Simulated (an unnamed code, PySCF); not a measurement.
# What CCSD(T) cost for C3H10F2Si2

C3H10F2Si2 (SMILES FC(F)C([SiH3])C[SiH3]) has 17 atoms, and is taken here as neutral and with spin multiplicity 1. A run at the CCSD(T)/def2-SVP level (156 basis functions) needed 35 s in the unnamed code, on 4 threads of an Arm Neoverse V2.

Neighbour distances include: Si–C 1.89 to 1.91 Å, C–F 1.35 to 1.36 Å, C–C 1.51 to 1.53 Å, Si–H 1.49 to 1.50 Å. NMR calculations, computed with PySCF 2.14.0 (with in-house routines). Settings: pcSseg-1 (183 functions); density fitting. Hardware for each run: 1 thread of an Arm Neoverse V1.
- KT2: mean C shielding 128.5 ppm, mean H shielding 27.88 ppm, HOMO–LUMO gap 6.90 eV
- PBE0 (continuum solvent, water): mean C shielding 131.5 ppm, mean H shielding 27.96 ppm, HOMO–LUMO gap 9.10 eV

Another geometry was used too. Neighbour distances include: Si–C 1.91 to 1.92 Å, C–F 1.37 to 1.38 Å, C–C 1.52 to 1.55 Å, Si–H 1.50 to 1.51 Å. Single points, computed with the unnamed code. Hardware for each run: 4 threads of an Arm Neoverse V2.
- MP2 (def2-TZVPP, 379 functions; 15 frozen orbitals): 9.6 s; energy −897.58168 hartree, correlation energy −1.26806 hartree
- CCSD(T) (def2-SVP, 156 functions; 15 frozen orbitals): 35 s; energy −896.83345 hartree, correlation energy −1.10202 hartree

No ratio is drawn from the two times, since the runs differ in settings.

Another geometry was used too. Neighbour distances include: Si–C 1.91 to 1.92 Å, C–F 1.36 Å, C–C 1.51 to 1.53 Å, Si–H 1.46 to 1.47 Å. Single point, run with the unnamed code. Settings: def2-SVP (156 functions); no search from other starts. r²SCAN-D4 took 2.1 s on 4 threads of an Arm Neoverse V2. Result: energy −898.36084 hartree.

The CCSD(T)/def2-SVP run was launched with `dft run input.yaml --threads 4 --pin off --max-ram 7830MiB --events-out events.jsonl --progress --plain --runs-dir runs`.

Times are wall-clock times, each measured once on a shared host, where other jobs can slow it. The unnamed code was a development build of December 2026, and later builds may differ in speed. Unless noted, its times include a search for a lower state from other starts. Results belong to these settings; their convergence is not shown here.
